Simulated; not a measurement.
# The cost of calculations on TeSe

The system is a crystal of composition TeSe. A relaxation of cell and atoms at the r²SCAN+rVV10 level (4 atoms, 6×6×4 k mesh) needed 62 s, on 2 threads of an AMD EPYC 7R13 (Zen 3). Every run below took under five minutes.

Starting cell: 4 atoms, space group P6_3mc, edges of 4.556, 4.556 and 9.514 Å, angles of 90°, 90° and 120°, 42.75 Å³ per atom. Relaxation of cell and atoms, computed with an electronic-structure code. Settings: plane waves to 500 eV with PAW; a 6×6×4 k mesh; no spin polarisation. r²SCAN+rVV10 took 62 s on 2 threads of an AMD EPYC 7R13 (Zen 3). Result: relaxed volume 42.25 Å³/atom, no gap.

Starting cell: 4 atoms, space group P6_3mc, edges of 4.597, 4.597 and 7.362 Å, angles of 90°, 90° and 120°, 33.68 Å³ per atom. Relaxation of cell and atoms, computed with an electronic-structure code. Settings: plane waves to 420 eV with PAW; a 6×6×4 k mesh; no spin polarisation. PBE took 62 s on 1 thread of an Intel Xeon 6975P-C (Granite Rapids). Result: relaxed volume 47.45 Å³/atom, no gap.

The r²SCAN+rVV10 run was launched with `dft run input.yaml --threads 2 --pin off --max-ram 20275MiB --backend cpu --events-out ev --progress --plain --runs-dir out`.

Each time is the wall time of a single run on a host shared with other jobs, which makes it rough. The times of the program are those of a development build of December 2026. Results belong to these settings; their convergence is not shown here.
